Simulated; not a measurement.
# How long does r²SCAN take for C3H7ClMgO?

C3H7ClMgO has 13 atoms, and is taken here as neutral and with spin multiplicity 1. A run at the r²SCAN-D4/def2-SVP level (127 basis functions) needed 3.0 s, on 2 threads of an Intel Xeon Platinum 8375C (Ice Lake).

Neighbour distances include: Mg–Cl 2.41 Å, C–Cl 1.73 Å, Mg–O 1.82 Å, Mg–C 2.71 Å. No bond of normal length joins C3H5ClMgO, H and H, which come within 0.82 Å. Single points, computed with an electronic-structure code. Each run used 2 threads of an Intel Xeon Platinum 8375C (Ice Lake).

| Method | Basis | Energy (hartree) | HOMO–LUMO gap (eV) | Wall time | Notes |
| --- | --- | --- | --- | --- | --- |
| r²SCAN-D4 | def2-SVP (127 functions) | −853.49184 | 4.49 | 3.0 s | no search from other starts |
| HF | STO-3G (45 functions) | −841.79881 | – | 0.32 s |  |

No ratio is drawn from the two times, since the runs differ in settings.

The r²SCAN-D4/def2-SVP run was launched with `dft run input.yaml --threads 2 --pin off --max-ram 6090MiB --events-out events.jsonl --progress --plain --runs-dir runs`.

Times are wall-clock times, each measured once on a shared host, where other jobs can slow it. The program was a development build of December 2026, and later builds may differ in speed. Unless noted, its times include a search for a lower state from other starts. Results belong to these settings; their convergence is not shown here.
